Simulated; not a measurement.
# Timings for Cs2Ca2Y3N2: PBE and r²SCAN

The system is a crystal of composition Cs2Ca2Y3N2. A run at the r²SCAN level (9 atoms, 12×12×2 k mesh) took 73 s, on 1 thread of an Intel Xeon at 2.7 GHz. Every run below took under five minutes.

Cell: 9 atoms, space group P-3m1, edges of 3.653, 3.653 and 24.539 Å, angles of 90°, 90° and 120°, 31.51 Å³ per atom. Single points with forces and stress, computed with an electronic-structure code. Settings: no spin polarisation. Each one ran with 1 thread of an Intel Xeon at 2.7 GHz.

| Method | Basis | k mesh | Gap (eV) | Pressure (GPa) | Largest force (eV/Å) | Wall time |
| --- | --- | --- | --- | --- | --- | --- |
| PBE | PAW, 420 eV | 6×6×1 | none | −0.1 | 0.025 | 8.0 s |
| r²SCAN | PAW, 500 eV | 12×12×2 | none | −0.1 | 0.133 | 73 s |

No ratio is drawn from the two times, since the runs differ in settings.

The r²SCAN run was launched with `dft run input.yaml --threads 1 --pin off --max-ram 2560MiB --backend cpu --events-out ev --progress --plain --runs-dir out`.

Times are wall-clock times, each measured once on a shared host, where other jobs can slow it. The program was a development build of December 2026, and later builds may differ in speed. Results belong to these settings; their convergence is not shown here.
